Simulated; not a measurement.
# What r²SCAN and CCSD(T) cost for C8H6O

C8H6O (SMILES C#Cc1ccccc1O) has 15 atoms, and is taken here as neutral and with spin multiplicity 1. A run at the CCSD(T)/def2-SVP level (156 basis functions) needed 52 s, on 4 threads of an Arm Neoverse V1.

Neighbour distances: C–O 1.34 Å, C–C 1.22 to 1.42 Å, O–H 0.97 Å, C–H 1.07 to 1.09 Å. Single points, computed with an electronic-structure code. Each one ran with 4 threads of an Arm Neoverse V1.
- PBE0 (def2-SVPD, 231 functions; also forces): 6.9 s; energy −382.91531 hartree, HOMO–LUMO gap 5.41 eV, dipole 0.86 D
- MP2 (def2-TZVPP, 363 functions; 9 frozen orbitals): 15 s; energy −382.85592 hartree, correlation energy −1.47647 hartree
- CCSD(T) (def2-SVP, 156 functions; 9 frozen orbitals): 52 s; energy −382.25813 hartree, correlation energy −1.30550 hartree

No ratio to PBE0/def2-SVPD is drawn for MP2/def2-TZVPP or CCSD(T)/def2-SVP, since the runs differ in settings.

Another geometry was used too. Neighbour distances: C–O 1.36 Å, C–C 1.20 to 1.42 Å, O–H 0.97 Å, C–H 1.05 to 1.08 Å. Single point, run with an electronic-structure code. Settings: def2-SVP (156 functions); no search from other starts. r²SCAN-D4 took 2.1 s on 4 threads of an Arm Neoverse V1. Result: energy −383.12223 hartree.

The CCSD(T)/def2-SVP run was launched with `dft run input.yaml --threads 4 --pin off --max-ram 7830MiB --events-out events.jsonl --progress --plain --runs-dir runs`.

Times are wall-clock times, each measured once on a host shared with other jobs, which makes it rough. The times of the program are those of a development build of December 2026. Unless noted, its times include a search for a lower state from other starts. The results hold for the settings shown, and need not be converged.
